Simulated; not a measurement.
The cost of calculations on CH7BGeOSi

CH7BGeOSi (SMILES B[SiH2][GeH2][CH]=O) has 12 atoms, and is taken here as neutral and with spin multiplicity 1. A run at the CCSD(T)/def2-SVP level (127 basis functions) needed 18 s, on 2 threads of an Intel Xeon Platinum 8375C (Ice Lake). Every run below took under a minute.

Neighbour distances include: Ge–Si 2.47 Å, Ge–C 2.03 Å, B–Si 1.94 Å, C–O 1.21 Å. Single points, run with an electronic-structure code. Each one ran with 2 threads of an Intel Xeon Platinum 8375C (Ice Lake).

Method   Basis                       Energy (hartree)  Correlation energy (hartree)  Wall time  Notes
MP2      def2-TZVPP (281 functions)  −2506.66000       −0.88334                      9.3 s      17 frozen orbitals
CCSD(T)  def2-SVP (127 functions)    −2506.05882       −0.81420                      18 s       17 frozen orbitals

No cost ratio is given, since the runs differ in settings.

Another geometry was used too. Neighbour distances include: Ge–Si 2.40 Å, Ge–C 2.00 Å, B–Si 1.94 Å, C–O 1.20 Å. Single point, computed with an electronic-structure code. Settings: def2-SVP (127 functions); no search from other starts. r²SCAN-D4 took 2.8 s on 2 threads of an Intel Xeon Platinum 8375C (Ice Lake). Result: energy −2508.24032 hartree, HOMO–LUMO gap 2.48 eV.

The CCSD(T)/def2-SVP run was launched with:
    dft run input.yaml --threads 2 --pin off --max-ram 5220MiB --events-out events.jsonl --progress --plain --runs-dir runs

Each time is the wall time of a single run on a host shared with other jobs, which makes it rough. The times of the program are those of a development build of December 2026. Unless noted, its times include a search for a lower state from other starts. Results belong to these settings; their convergence is not shown here.
